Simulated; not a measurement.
# How long does CCSDT(Q) take for Ga2HO?

Ga2HO has 4 atoms, and is taken here as neutral and with spin multiplicity 6, which need not be its ground state. A run at the CCSDT(Q)/cc-pVDZ level (73 basis functions) needed 7.0 min, on 1 thread of an Arm Neoverse V1.

Neighbour distances: Ga–Ga 2.35 Å, Ga–O 1.84 Å, Ga–H 1.57 Å. Single points, run with an electronic-structure code. Each one ran with 1 thread of an Arm Neoverse V1.

| Method | Basis | Energy (hartree) | Correlation energy (hartree) | Dipole (D) | Wall time | Notes |
| --- | --- | --- | --- | --- | --- | --- |
| PBE | cc-pVDZ (73 functions) | −3924.51205 | – | – | 40 s | unrestricted |
| B97M-V | cc-pVDZ (73 functions) | −3924.39631 | – | – | 2.5 min | unrestricted |
| r²SCAN | cc-pVDZ (73 functions) | −3925.11538 | – | 0.41 | 2.2 min | unrestricted; also forces |
| HF | cc-pVDZ (73 functions) | −3921.64213 | – | – | 27 s | unrestricted |
| B3LYP | cc-pVDZ (73 functions) | −3925.26365 | – | – | 26 s | unrestricted |
| HSE06 | cc-pVDZ (73 functions) | −3924.58093 | – | – | 37 s | unrestricted |
| PBE0 | cc-pVDZ (73 functions) | −3924.58410 | – | 0.56 | 32 s | unrestricted; also forces |
| B2PLYP | cc-pVDZ (73 functions) | −3924.26264 | – | – | 43 s | 29 frozen orbitals; unrestricted |
| RPA@PBE | cc-pVDZ (73 functions) | −3922.01250 | −0.44973 | – | 35 s | 29 frozen orbitals; unrestricted |
| MRCISD+Q(13,11) | cc-pVDZ (73 functions) | −3921.89218 | – | – | 1.7 min | frozen core; restricted open-shell |
| BCCD | 6-31G (69 functions) | −3921.17920 | −0.16699 | – | 2.0 min | 29 frozen orbitals; restricted open-shell; also forces |
| CCSDT(Q) | cc-pVDZ (73 functions) | −3921.90178 | −0.26076 | – | 7.0 min | 29 frozen orbitals; unrestricted |

No ratio to PBE/cc-pVDZ is drawn for the higher levels, because of different settings or searches for a lower state. Some correlated runs don't start from the lowest Hartree–Fock determinant. The T1 diagnostic reaches 0.051, so coupled cluster is less dependable here than usual.

The CCSDT(Q)/cc-pVDZ run was launched with `dft run in.yaml --threads 1 --pin off --events-out ev --progress --plain --max-ram 2393MiB`.

Times are wall-clock times, each measured once on a host shared with other jobs, which makes it rough. The program was a development build of December 2026, and later builds may differ in speed. Unless noted, its times include a search for a lower state from other starts. The results hold for the settings shown, and need not be converged.
